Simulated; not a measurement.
The cost of calculations on Ta2Te4

Ta2Te4 has 6 atoms, and is taken here as neutral and with spin multiplicity 1. A run at the MP2/def2-TZVP level (280 basis functions) took 37 s, on 4 threads of an Arm Neoverse V1, building on an earlier run. Every run below took under a minute.

Neighbour distances: Ta–Ta 2.36 Å, Ta–Te 2.66 to 3.12 Å, Te–Te 2.69 to 2.96 Å. Single points, computed with an electronic-structure code. Settings: def2-TZVP (280 functions); no search from other starts; core potential; started from an earlier run. Each one ran with 4 threads of an Arm Neoverse V1.

Method     Energy (hartree)  Correlation energy (hartree)  HOMO–LUMO gap (eV)  Dipole (D)  Wall time  Notes
PBE-D4     −1186.35068       –                             0.59                2.61        9.5 s      also forces
r²SCAN-D4  −1186.75031       –                             0.77                –           19 s
HF         −1180.82533       –                             6.40                –           47 s
PBE0-D4    −1186.30130       –                             2.10                –           24 s
B2PLYP     −1185.33816       –                             –                   –           32 s       16 frozen orbitals
MP2        −1183.50046       −2.67508                      –                   –           37 s       16 frozen orbitals

No ratio to PBE-D4 is drawn for the higher levels, since the runs differ in settings.

The MP2 run was launched with:
    dft run in.yaml --threads 4 --pin off --events-out ev --progress --plain --max-ram 4787MiB

Each time is the wall time of a single run on a shared host, where other jobs can slow it. The times of the program are those of a development build of December 2026. The results hold for the settings shown, and need not be converged.
